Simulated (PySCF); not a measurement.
# C6H6ClN: results and run times by method

C6H6ClN (SMILES Nc1ccccc1Cl) has 14 atoms, and is taken here as neutral and with spin multiplicity 1. An NMR calculation at the PBE0/pcSseg-2 level (379 basis functions) finished in 75 s in PySCF, on 1 thread of an Intel Xeon 6975P-C (Granite Rapids). Every run below took under five minutes.

Neighbour distances include: C–Cl 1.73 Å, C–N 1.38 Å, C–C 1.38 to 1.40 Å, N–H 1.01 Å. NMR calculations, computed with PySCF 2.14.0 (with in-house routines). Settings: pcSseg-2 (379 functions); density fitting. Hardware for each run: 1 thread of an Intel Xeon 6975P-C (Granite Rapids).

| Method | Mean C shielding (ppm) | Mean H shielding (ppm) | HOMO–LUMO gap (eV) | Wall time | Notes |
| --- | --- | --- | --- | --- | --- |
| KT3 | 59.3 | 25.75 | 3.97 | 75 s |  |
| B97-2 | 53.1 | 25.60 | 5.50 | 62 s |  |
| PBE0 | 51.0 | 25.44 | 5.77 | 75 s | also field gradients and fields on a grid |
| ωB97X-D | 49.4 | 25.54 | 9.21 | 83 s |  |

With matching settings and hardware, ωB97X-D took about 1.1 times as long as KT3. No ratio to KT3 is drawn for PBE0, since the runs differ in settings.

Each time is the wall time of a single run on a shared host, where other jobs can slow it. Results belong to these settings; their convergence is not shown here.
